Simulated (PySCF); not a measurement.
# C2H6B2F3N at 2 levels of theory: results, times and hardware

C2H6B2F3N (SMILES BN(B)CC(F)(F)F) has 14 atoms, and is taken here as neutral and with spin multiplicity 1. An NMR calculation at the PBE0/pcSseg-1 level (166 basis functions) took 33 s in PySCF, on 1 thread of an Arm Neoverse N1. Every run below took under a minute.

Neighbour distances include: C–F 1.33 to 1.34 Å, C–N 1.45 Å, B–N 1.43 Å, C–C 1.51 Å. NMR calculations, computed with PySCF 2.14.0 (with in-house routines). Settings: pcSseg-1 (166 functions); density fitting. Hardware for each run: 1 thread of an Arm Neoverse N1.
- PBE0 (continuum solvent, chloroform): 33 s; mean C shielding 89.1 ppm, mean H shielding 26.12 ppm, HOMO–LUMO gap 7.76 eV
- ωB97X-D: 41 s; mean C shielding 89.0 ppm, mean H shielding 26.40 ppm, HOMO–LUMO gap 11.65 eV

No ratio is drawn from the two times, since the runs differ in settings.

Each time is the wall time of a single run on a host shared with other jobs, which makes it rough. The results hold for the settings shown, and need not be converged.
